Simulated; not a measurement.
How long does CCSD(T) take for BSiNH4?

BSiNH4 has 7 atoms, and is taken here as neutral and with spin multiplicity 1. A run at the CCSD(T)/def2-TZVPP level (160 basis functions) took 14 s, on 2 threads of an Arm Neoverse V1. Every run below took under a minute.

Neighbour distances include: Si–N 1.83 Å, B–Si 2.27 Å, B–N 1.35 Å, Si–H 1.54 Å. Single points, computed with an electronic-structure code. Settings: def2-TZVPP (160 functions). Hardware for each run: 2 threads of an Arm Neoverse V1.

Method     Energy (hartree)  Correlation energy (hartree)  HOMO–LUMO gap (eV)  Wall time  Notes
PBE-D4     −371.26130        –                             –                   1.4 s
r²SCAN-D4  −371.43959        –                             –                   2.7 s
B3LYP-D4   −371.55663        –                             –                   1.9 s
PBE0-D4    −371.29665        –                             4.87                1.8 s
ωB97M-V    −371.46208        –                             –                   6.0 s
CCSD(T)    −370.89270        −0.48065                      –                   14 s       7 frozen orbitals

With matching settings and hardware, r²SCAN-D4 took about 1.9 times as long as PBE-D4, ωB97M-V about 4.3 times and CCSD(T) about 10 times.

The CCSD(T) run was launched with:
    dft run in.yaml --threads 2 --pin off --events-out ev --progress --plain --max-ram 4352MiB

Times are wall-clock times, each measured once on a host shared with other jobs, which makes it rough. The times of the program are those of a development build of December 2026. Unless noted, its times include a search for a lower state from other starts. The results hold for the settings shown, and need not be converged.
